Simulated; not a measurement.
# AlBSiH4O: results and run times by method

AlBSiH4O has 8 atoms, and is taken here as neutral and with spin multiplicity 1. A run at the r²SCAN-D4/def2-SVP level (84 basis functions) needed 1.4 s, on 2 threads of an Arm Neoverse V1. Every run below took under ten seconds.

Neighbour distances include: Al–Si 2.84 Å, Si–O 1.51 Å, B–Si 1.91 Å, Al–B 2.10 Å. Single points, computed with an electronic-structure code. Each one ran with 2 threads of an Arm Neoverse V1.

| Method | Basis | Energy (hartree) | Wall time | Notes |
| --- | --- | --- | --- | --- |
| r²SCAN-D4 | def2-SVP (84 functions) | −633.99648 | 1.4 s | no search from other starts |
| HF | STO-3G (32 functions) | −625.04860 | 0.12 s |  |

No cost ratio is given, since the runs differ in settings.

The r²SCAN-D4/def2-SVP run was launched with `dft run input.yaml --threads 2 --pin off --max-ram 4350MiB --events-out events.jsonl --progress --plain --runs-dir runs`.

Times are wall-clock times, each measured once on a host shared with other jobs, which makes it rough. The times of the program are those of a development build of December 2026. Unless noted, its times include a search for a lower state from other starts. Results belong to these settings; their convergence is not shown here.
